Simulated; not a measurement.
# Timings for CBLiO: PBE, CCSD(T) and more

CBLiO has 4 atoms, and is taken here as neutral and with spin multiplicity 1. A run at the CCSD(T)/def2-TZVPP level (112 basis functions) needed 8.5 s, on 2 threads of an Arm Neoverse V1. Every run below took under a minute.

Neighbour distances include: B–O 1.26 Å, Li–O 1.90 Å, B–C 1.49 Å, Li–C 2.43 Å. Single points, computed with an electronic-structure code. Settings: def2-TZVPP (112 functions). Each one ran with 2 threads of an Arm Neoverse V1.
- PBE-D4: 2.3 s; energy −145.45120 hartree
- r²SCAN-D4: 3.5 s; energy −145.55550 hartree
- B3LYP-D4: 1.4 s; energy −145.65895 hartree
- PBE0-D4: 1.2 s; energy −145.45391 hartree, HOMO–LUMO gap 2.21 eV
- ωB97M-V: 12 s; energy −145.59975 hartree
- CCSD(T) (3 frozen orbitals): 8.5 s; energy −145.34778 hartree, correlation energy −0.52631 hartree

With matching settings and hardware, r²SCAN-D4 took about 1.5 times as long as PBE-D4, ωB97M-V about 5.1 times and CCSD(T) about 3.8 times.

The CCSD(T) run was launched with `dft run in.yaml --threads 2 --pin off --events-out ev --progress --plain --max-ram 4352MiB`.

Times are wall-clock times, each measured once on a shared host, where other jobs can slow it. The times of the program are those of a development build of December 2026. Unless noted, its times include a search for a lower state from other starts. Results belong to these settings; their convergence is not shown here.
